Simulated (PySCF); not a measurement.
# C7H11P: results and run times by method

C7H11P (SMILES C=CC(C)=PC1CC1) has 19 atoms, and is taken here as neutral and with spin multiplicity 1. A TDDFT calculation at the PBE0/def2-SVPD level (252 basis functions) finished in 41 s in PySCF, on 1 thread of an Arm Neoverse V2.

Neighbour distances: C–P 1.70 to 1.85 Å, C–C 1.33 to 1.50 Å, C–H 1.08 to 1.09 Å. TDDFT calculations with polarisability, computed with PySCF 2.14.0 (with in-house routines). Settings: density fitting.
- B97-2 (def2-SVP, 171 functions; 6 singlets and 5 triplets; Tamm–Dancoff): 22 s on 1 thread of an Arm Neoverse V1; lowest singlet excitation 4.23 eV, HOMO–LUMO gap 4.23 eV
- PBE0 (def2-SVPD, 252 functions; 6 singlets and 2 triplets): 41 s on 1 thread of an Arm Neoverse V2; lowest singlet excitation 4.09 eV, HOMO–LUMO gap 4.43 eV
- ωB97X (IGLO-II, 255 functions; 1 singlet): 42 s on 1 thread of an Arm Neoverse V1; lowest singlet excitation 4.34 eV, HOMO–LUMO gap 8.43 eV

No ratio to B97-2/def2-SVP is drawn for PBE0/def2-SVPD or ωB97X/IGLO-II, since the runs differ in hardware or settings.

Times are wall-clock times, each measured once on a shared host, where other jobs can slow it. Results belong to these settings; their convergence is not shown here.
